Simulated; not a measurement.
# How long does r²SCAN take for CH3FLiN?

CH3FLiN has 7 atoms, and is taken here as neutral and with spin multiplicity 1. A run at the r²SCAN-D4/def2-SVP level (66 basis functions) needed 2.5 s, on 1 thread of an Intel Xeon at 2.5 GHz (Skylake/Cascade Lake). Every run below took under ten seconds.

Neighbour distances: C–N 1.15 Å, Li–F 1.57 Å, Li–C 2.21 Å, N–H 1.00 Å. No bond of normal length joins CHFLiN, H and H, which come within 0.80 Å. Single points, run with an electronic-structure code. Each one ran with 1 thread of an Intel Xeon at 2.5 GHz (Skylake/Cascade Lake).

| Method | Basis | Energy (hartree) | Wall time | Notes |
| --- | --- | --- | --- | --- |
| r²SCAN-D4 | def2-SVP (66 functions) | −201.73495 | 2.5 s | no search from other starts |
| HF | STO-3G (23 functions) | −198.14718 | 0.53 s |  |

No cost ratio is given, since the runs differ in settings.

The r²SCAN-D4/def2-SVP run was launched with `dft run input.yaml --threads 1 --pin off --max-ram 2610MiB --events-out events.jsonl --progress --plain --runs-dir runs`.

Each time is the wall time of a single run on a shared host, where other jobs can slow it. The times of the program are those of a development build of December 2026. Unless noted, its times include a search for a lower state from other starts. The results hold for the settings shown, and need not be converged.
